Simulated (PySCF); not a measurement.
# How long does PBE0 take for C9H8O2?

C9H8O2 (SMILES C=COC(=O)c1ccccc1) has 19 atoms, and is taken here as neutral and with spin multiplicity 1. A run at the PBE0/def2-SVPD level (290 basis functions) needed 45 s in PySCF, on 1 thread of an Intel Xeon Platinum 8259CL (Cascade Lake).

Neighbour distances: C–O 1.20 to 1.37 Å, C–C 1.33 to 1.49 Å, C–H 1.09 Å. Single points, run with PySCF 2.14.0 (with in-house routines). Settings: density fitting; continuum solvent, chloroform. Hardware for each run: 1 thread of an Intel Xeon Platinum 8259CL (Cascade Lake).
- TPSS (def2-SVP, 194 functions): 31 s; energy −497.94097 hartree, HOMO–LUMO gap 3.88 eV, dipole 2.59 D
- PBE0 (def2-SVPD, 290 functions): 45 s; energy −497.30384 hartree, HOMO–LUMO gap 5.66 eV, dipole 2.91 D

No cost ratio is given, since the runs differ in settings.

Times are wall-clock times, each measured once on a shared host, where other jobs can slow it. The results hold for the settings shown, and need not be converged.
